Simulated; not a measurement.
# BSiH5O at 3 levels of theory: results, times and hardware

BSiH5O (SMILES B[OH+][SiH2-]) has 8 atoms, and is taken here as neutral and with spin multiplicity 1. A run at the PBE0/def2-TZVPD level (165 basis functions) finished in 1.5 s, on 1 thread of an Intel Xeon 6975P-C (Granite Rapids). Every run below took under ten seconds.

Neighbour distances include: Si–O 2.20 Å, B–O 1.33 Å, Si–H 1.48 to 1.49 Å, O–H 0.96 Å. Single points, run with an electronic-structure code. Each run used 2 threads of an Arm Neoverse V2.

| Method | Basis | Energy (hartree) | Wall time | Notes |
| --- | --- | --- | --- | --- |
| r²SCAN-D4 | def2-SVP (71 functions) | −392.26666 | 0.89 s | no search from other starts |
| HF | STO-3G (24 functions) | −386.67680 | 0.08 s |  |

No cost ratio is given, since the runs differ in settings.

Another geometry was used too. Neighbour distances include: Si–O 1.88 Å, B–O 1.43 Å, Si–H 1.48 to 1.49 Å, O–H 0.98 Å. Single point, computed with an electronic-structure code. Settings: def2-TZVPD (165 functions); no search from other starts. PBE0 took 1.5 s on 1 thread of an Intel Xeon 6975P-C (Granite Rapids). Result: energy −392.30652 hartree.

The PBE0/def2-TZVPD run was launched with `dft run input.yaml --threads 1 --pin off --max-ram 2610MiB --events-out events.jsonl --progress --plain --runs-dir runs`.

Each time is the wall time of a single run on a host shared with other jobs, which makes it rough. The program was a development build of December 2026, and later builds may differ in speed. Unless noted, its times include a search for a lower state from other starts. The results hold for the settings shown, and need not be converged.
